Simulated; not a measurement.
C2H6ClFGe at 8 levels of theory: results, times and hardware

C2H6ClFGe (SMILES FC[CH](Cl)[GeH3]) has 11 atoms, and is taken here as neutral and with spin multiplicity 1. A run at the CCSD(T)/def2-TZVPP level (267 basis functions) needed 4.3 s, on one NVIDIA H100 GPU and 2 threads of an AMD EPYC 7R13 (Zen 3).

Neighbour distances include: Ge–C 1.98 Å, C–Cl 1.79 Å, C–F 1.38 Å, C–C 1.50 Å. Single points, run with an electronic-structure code.

Method     Basis                       Energy (hartree)  Correlation energy (hartree)  HOMO–LUMO gap (eV)  Dipole (D)  Wall time  Hardware                                            Notes
PBE-D4     def2-TZVPP (267 functions)  −2716.23791       –                             6.01                2.32        4.8 s      2 threads, AMD EPYC 7R13 (Zen 3)                    also forces
r²SCAN-D4  def2-TZVPP (267 functions)  −2716.81309       –                             6.58                2.48        9.0 s      2 threads, AMD EPYC 7R13 (Zen 3)                    also forces
B3LYP-D4   def2-TZVPP (267 functions)  −2717.02117       –                             7.81                2.51        11 s       2 threads, AMD EPYC 7R13 (Zen 3)                    also forces
PBE0-D4    def2-TZVPP (267 functions)  −2716.34230       –                             8.30                –           6.5 s      2 threads, AMD EPYC 7R13 (Zen 3)
ωB97M-V    def2-TZVPP (267 functions)  −2716.72896       –                             12.31               2.55        21 s       2 threads, AMD EPYC 7R13 (Zen 3)                    also forces
B2PLYP     def2-TZVPP (267 functions)  −2716.31165       –                             –                   –           12 s       2 threads, AMD EPYC 7R13 (Zen 3)                    17 frozen orbitals
MP2        def2-QZVPP (510 functions)  −2715.04165       −1.37637                      –                   –           6.0 s      1 × NVIDIA H100 + 2 threads, AMD EPYC 7R13 (Zen 3)  17 frozen orbitals
CCSD(T)    def2-TZVPP (267 functions)  −2714.73357       −1.13113                      –                   –           4.3 s      1 × NVIDIA H100 + 2 threads, AMD EPYC 7R13 (Zen 3)  17 frozen orbitals

At the same numerical settings on the same kind of machine, ωB97M-V/def2-TZVPP took about 2.3 times as long as r²SCAN-D4/def2-TZVPP. No ratio to r²SCAN-D4/def2-TZVPP is drawn for the other higher levels, because of different hardware or settings or possibly different loads on the hosts.

Neighbour distances at the start include: Ge–C 1.99 Å, C–Cl 1.82 Å, C–F 1.38 Å, C–C 1.51 Å. Geometry optimisation, computed with an electronic-structure code. Settings: def2-TZVP (214 functions). PBE0-D4 took 23 s on one NVIDIA H100 GPU and 2 threads of an AMD EPYC 7R13 (Zen 3). Result: energy −2716.34048 hartree, dipole 2.53 D.

The CCSD(T)/def2-TZVPP run was launched with:
    dft run in.yaml --threads 2 --pin off --events-out ev --progress --plain --max-ram 22528MiB --backend cuda --devices 0, --max-vram 18GiB

Times are wall-clock times, each measured once on a shared host, where other jobs can slow it. Other jobs may have used the GPU too. The program was a development build of December 2026, and later builds may differ in speed. Unless noted, its times include a search for a lower state from other starts. The results hold for the settings shown, and need not be converged.
